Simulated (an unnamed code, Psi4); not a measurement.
# CCSD(T) for BPH5F

BPH5F (SMILES F[BH2-][PH3+]) has 8 atoms, and is taken here as neutral and with spin multiplicity 1.

Neighbour distances: B–P 2.01 Å, B–F 1.40 Å, P–H 1.38 to 1.39 Å, B–H 1.19 Å. Single points, run with the unnamed code. Each one ran with 1 thread of an Arm Neoverse N1.

| Method | Basis | Energy (hartree) | Correlation energy (hartree) | HOMO–LUMO gap (eV) | Dipole (D) | Wall time | Notes |
| --- | --- | --- | --- | --- | --- | --- | --- |
| BLYP | aug-cc-pVDZ (118 functions) | −469.03159 | – | 5.56 | 4.16 | 25 s | also forces |
| HF | cc-pVTZ (164 functions) | −467.84732 | – | 15.00 | 4.66 | 29 s | also forces |
| B3LYP | 6-31G* (59 functions) | −469.06431 | – | 7.90 | 4.24 | 9.3 s | also forces |
| PBE0 | def2-SVP (71 functions) | −468.59216 | – | 8.40 | 4.49 | 11 s | also forces |
| ωB97X | aug-cc-pVDZ (118 functions) | −469.04216 | – | 11.47 | 4.51 | 74 s | also forces |
| CCSDT | ANO-RCC-VDZ (41 functions) | −468.92012 | −0.27171 | – | – | 23 s | 7 frozen orbitals; low accuracy setting |

On like hardware and at like settings, ωB97X/aug-cc-pVDZ took about 3.0 times as long as BLYP/aug-cc-pVDZ. No ratio to BLYP/aug-cc-pVDZ is drawn for B3LYP/6-31G*, PBE0/def2-SVP or CCSDT/ANO-RCC-VDZ, since the runs differ in settings.

Another geometry was used too. Neighbour distances: B–P 2.34 Å, B–F 1.41 Å, P–H 1.43 Å, B–H 1.20 Å. Single point, run with Psi4 1.11. Settings: cc-pVDZ (71 functions), CCSD(T) (7 frozen orbitals). Result: energy −468.26484 hartree, correlation energy −0.47384 hartree.

The CCSD(T)/cc-pVDZ run was launched with `psi4 job.inp job.out -n 1`.

Each time is the wall time of a single run on a shared host, where other jobs can slow it. The unnamed code was a development build of December 2026, and later builds may differ in speed. Unless noted, its times include a search for a lower state from other starts. The results hold for the settings shown, and need not be converged.
